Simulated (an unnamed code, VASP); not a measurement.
# Ba2NCl at 2 levels of theory: results, times and hardware

The system is a crystal of composition Ba2NCl. A relaxation of cell and atoms at the r²SCAN+rVV10 level (4 atoms, 6×6×4 k mesh) finished in 62 s in the unnamed code, on 2 threads of an AMD EPYC 7R13 (Zen 3).

Starting cell: 4 atoms, space group P-4m2, edges of 4.169, 4.169 and 7.543 Å, angles of 90°, 32.78 Å³ per atom. Relaxation of cell and atoms, run with the unnamed code. Settings: plane waves to 500 eV with PAW; a 6×6×4 k mesh; no spin polarisation. r²SCAN+rVV10 took 62 s on 2 threads of an AMD EPYC 7R13 (Zen 3). Result: relaxed volume 33.33 Å³/atom, gap 0.03 eV.

Another cell: 16 atoms, edges of 6.864, 7.951 and 7.601 Å, angles of 90°, 90.1° and 90°, 25.93 Å³ per atom. Single point with forces and stress, computed with VASP 6.6.1. Settings: plane waves to 600 eV with PAW (Ba_sv, Cl, N); a 2×2×2 k mesh; no spin polarisation; PBEsol with 1 MPI rank on an Intel Xeon Platinum 8559C (Emerald Rapids). Result: gap 1.40 eV, pressure 1.2 GPa, largest force 0.162 eV/Å.

The r²SCAN+rVV10 run was launched with `dft run input.yaml --threads 2 --pin off --max-ram 20275MiB --backend cpu --events-out ev --progress --plain --runs-dir out`.

Each time is the wall time of a single run on a shared host, where other jobs can slow it. The unnamed code was a development build of December 2026, and later builds may differ in speed. Gaps are read on the k mesh, which can miss the band edges. The results hold for the settings shown, and need not be converged.
